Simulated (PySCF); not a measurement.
# What BP86 and PBE0 cost for C4H8BFO2

C4H8BFO2 (SMILES CCC1OBOC1F) has 16 atoms, and is taken here as neutral and with spin multiplicity 1. An NMR calculation at the PBE0/pcSseg-1 level (176 basis functions) finished in 36 s in PySCF, on 1 thread of an Intel Xeon Platinum 8488C (Sapphire Rapids).

Neighbour distances include: C–F 1.38 Å, C–O 1.38 to 1.42 Å, B–O 1.35 to 1.37 Å, C–C 1.52 to 1.55 Å. NMR calculations with field gradients, run with PySCF 2.14.0 (with in-house routines). Settings: density fitting.
- BP86 (def2-SVP, 152 functions; continuum solvent, chloroform): 16 s on 1 thread of an Arm Neoverse V1; mean C shielding 129.8 ppm, mean H shielding 29.11 ppm, HOMO–LUMO gap 6.93 eV
- PBE0 (pcSseg-1, 176 functions; also fields on a grid): 36 s on 1 thread of an Intel Xeon Platinum 8488C (Sapphire Rapids); mean C shielding 123.1 ppm, mean H shielding 29.07 ppm, HOMO–LUMO gap 9.44 eV

No cost ratio is given, since the runs differ in hardware and settings.

Times are wall-clock times, each measured once on a host shared with other jobs, which makes it rough. The results hold for the settings shown, and need not be converged.
